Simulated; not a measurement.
# Timings for CH9BSi3: PBE, CCSD(T) and more

CH9BSi3 (SMILES C[SiH2][SiH]1B[SiH2]1) has 14 atoms, and is taken here as neutral and with spin multiplicity 1. A run at the CCSD(T)/def2-TZVPP level (314 basis functions) finished in 8.1 min, on 4 threads of an Intel Xeon Platinum 8259CL (Cascade Lake).

Neighbour distances include: Si–Si 2.34 to 2.57 Å, Si–C 1.87 Å, B–Si 1.88 to 1.90 Å, Si–H 1.48 to 1.49 Å. Single points, run with an electronic-structure code. Each run used 4 threads of an Intel Xeon Platinum 8259CL (Cascade Lake).

| Method | Basis | Energy (hartree) | Correlation energy (hartree) | HOMO–LUMO gap (eV) | Dipole (D) | Wall time | Notes |
| --- | --- | --- | --- | --- | --- | --- | --- |
| PBE-D4 | def2-TZVPP (314 functions) | −936.28929 | – | 3.12 | 1.37 | 4.3 s | also forces |
| r²SCAN-D4 | def2-TZVPP (314 functions) | −936.71240 | – | 3.44 | 1.36 | 6.5 s | also forces |
| PBE0-D4 | def2-TZVPP (314 functions) | −936.38909 | – | 4.77 | – | 5.5 s |  |
| ωB97M-V | def2-TZVPP (314 functions) | −936.70922 | – | 8.49 | 1.36 | 17 s | also forces |
| ωB97X-V | def2-TZVPP (314 functions) | −936.67359 | – | 8.81 | – | 13 s |  |
| B2PLYP | def2-TZVPP (314 functions) | −936.39147 | – | – | – | 9.5 s | 17 frozen orbitals |
| MP2 | def2-QZVPP (594 functions) | −935.28978 | −0.70184 | – | – | 41 s | 17 frozen orbitals |
| CCSD(T) | def2-TZVPP (314 functions) | −935.32406 | −0.76509 | – | – | 8.1 min | 17 frozen orbitals |

On like hardware and at like settings, r²SCAN-D4/def2-TZVPP took about 1.5 times as long as PBE-D4/def2-TZVPP, and ωB97M-V/def2-TZVPP about 3.9 times. No ratio to PBE-D4/def2-TZVPP is drawn for the other higher levels, since the runs differ in settings.

The CCSD(T)/def2-TZVPP run was launched with `dft run in.yaml --threads 4 --pin off --events-out ev --progress --plain --max-ram 10444MiB`.

Each time is the wall time of a single run on a shared host, where other jobs can slow it. The program was a development build of December 2026, and later builds may differ in speed. Unless noted, its times include a search for a lower state from other starts. The results hold for the settings shown, and need not be converged.
